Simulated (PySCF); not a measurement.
# C11H14: results and run times by method

C11H14 (SMILES CC(C)C1Cc2ccccc21) has 25 atoms, and is taken here as neutral and with spin multiplicity 1. A run at the B3LYP/6-31G* level (182 basis functions) took 49 s in PySCF, on 1 thread of an AMD EPYC. Every run below took under five minutes.

Neighbour distances: C–C 1.37 to 1.56 Å, C–H 1.08 to 1.10 Å. NMR calculation, computed with PySCF 2.14.0 (with in-house routines). Settings: 6-31G* (182 functions); density fitting. ωB97X-D took 2.2 min on 1 thread of an AMD EPYC. Result: mean C shielding 113.0 ppm, mean H shielding 29.15 ppm, HOMO–LUMO gap 10.26 eV.

The geometry is the same as above. Single point, run with PySCF 2.14.0 (with in-house routines). Settings: 6-31G* (182 functions); density fitting. B3LYP took 49 s on 1 thread of an AMD EPYC. Result: energy −427.56404 hartree, HOMO–LUMO gap 6.36 eV, dipole 0.40 D.

Times are wall-clock times, each measured once on a host shared with other jobs, which makes it rough. Results belong to these settings; their convergence is not shown here.
